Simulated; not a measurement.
# La8Al6Sb2O24: results and run times by method

The system is a supercell of composition La8Al6Sb2O24. A run at the HSE06 level (40 atoms, 1×1×1 shifted k mesh) needed 86 s, on 8 threads of an Intel Xeon Platinum 8259CL (Cascade Lake). Every run below took under five minutes.

Starting cell: 40 atoms, edges of 7.544 Å, angles of 90°, 10.73 Å³ per atom. Relaxation of the atoms, run with an electronic-structure code. Further output: populations. Settings: plane waves to 420 eV with PAW; a 1×1×1 shifted k mesh; no spin polarisation; symmetry off. PBEsol took 62 s on 8 threads of an Intel Xeon 6975P-C (Granite Rapids). Result: gap 2.20 eV.

Cell: 40 atoms, edges of 7.544 Å, angles of 90°, 10.73 Å³ per atom. Its atoms' positions may differ from those above. Single point with forces, populations and analysis of states, run with an electronic-structure code. Settings: plane waves to 420 eV with PAW; a 1×1×1 shifted k mesh; no spin polarisation; symmetry off. HSE06 took 86 s on 8 threads of an Intel Xeon Platinum 8259CL (Cascade Lake). Result: gap 0.82 eV, largest force 0.411 eV/Å.

At one k point in this cell, the results of HSE06 may be off.

The HSE06 run was launched with `dft run in.yaml --threads 8 --pin off --max-ram 13300MiB --runs-dir r --events-out ev --progress --plain`.

Each time is the wall time of a single run on a shared host, where other jobs can slow it. The times of the program are those of a development build of December 2026. Gaps lie between the cell's highest filled and lowest empty level on the k mesh. The 1×1×1 mesh is coarse, and a denser one would cost more. Results belong to these settings; their convergence is not shown here.
